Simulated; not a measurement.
# The cost of calculations on C2HBSi

C2HBSi has 5 atoms, and is taken here as neutral and with spin multiplicity 1. A run at the r²SCAN-D4/def2-SVP level (65 basis functions) finished in 2.3 s, on 1 thread of an Intel Xeon at 2.5 GHz (Skylake/Cascade Lake).

Neighbour distances: B–Si 1.89 Å, C–C 1.35 Å, B–C 1.50 to 1.57 Å, C–H 1.07 Å. Single points, computed with an electronic-structure code. Each run used 1 thread of an Intel Xeon at 2.5 GHz (Skylake/Cascade Lake).

| Method | Basis | Energy (hartree) | Wall time | Notes |
| --- | --- | --- | --- | --- |
| r²SCAN-D4 | def2-SVP (65 functions) | −390.67518 | 2.3 s | no search from other starts |
| HF | STO-3G (25 functions) | −385.08067 | 0.42 s |  |

No cost ratio is given, since the runs differ in settings.

The r²SCAN-D4/def2-SVP run was launched with `dft run input.yaml --threads 1 --pin off --max-ram 2610MiB --events-out events.jsonl --progress --plain --runs-dir runs`.

Each time is the wall time of a single run on a host shared with other jobs, which makes it rough. The times of the program are those of a development build of December 2026. Unless noted, its times include a search for a lower state from other starts. The results hold for the settings shown, and need not be converged.
